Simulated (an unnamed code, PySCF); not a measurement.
# How long does PBE0 take for C4H9BrOSi?

C4H9BrOSi (SMILES C=CCC(Br)[SiH2]O) has 16 atoms, and is taken here as neutral and with spin multiplicity 1. An NMR calculation at the PBE0/pcSseg-1 level (195 basis functions) needed 50 s in PySCF, on 1 thread of an Arm Neoverse V1.

Neighbour distances include: C–Br 1.97 Å, Si–O 1.62 Å, Si–C 1.92 Å, C–C 1.32 to 1.52 Å. Single points, computed with the unnamed code. Each one ran with 4 threads of an Arm Neoverse V1.
- r²SCAN-D4 (def2-SVP, 165 functions; no search from other starts): energy −3095.98702 hartree
- HF (STO-3G, 61 functions): energy −3058.95440 hartree

Another geometry was used too. Neighbour distances include: C–Br 1.98 Å, Si–O 1.62 Å, Si–C 1.92 Å, C–C 1.32 to 1.52 Å. NMR calculation with field gradients and fields on a grid, run with PySCF 2.14.0 (with in-house routines). Settings: pcSseg-1 (195 functions); density fitting. PBE0 took 50 s on 1 thread of an Arm Neoverse V1. Result: mean C shielding 94.2 ppm, mean H shielding 27.57 ppm, HOMO–LUMO gap 7.20 eV.

The r²SCAN-D4/def2-SVP run was launched with `dft run input.yaml --threads 4 --pin off --max-ram 7830MiB --events-out events.jsonl --progress --plain --runs-dir runs`.

Times are wall-clock times, each measured once on a shared host, where other jobs can slow it. The results hold for the settings shown, and need not be converged.
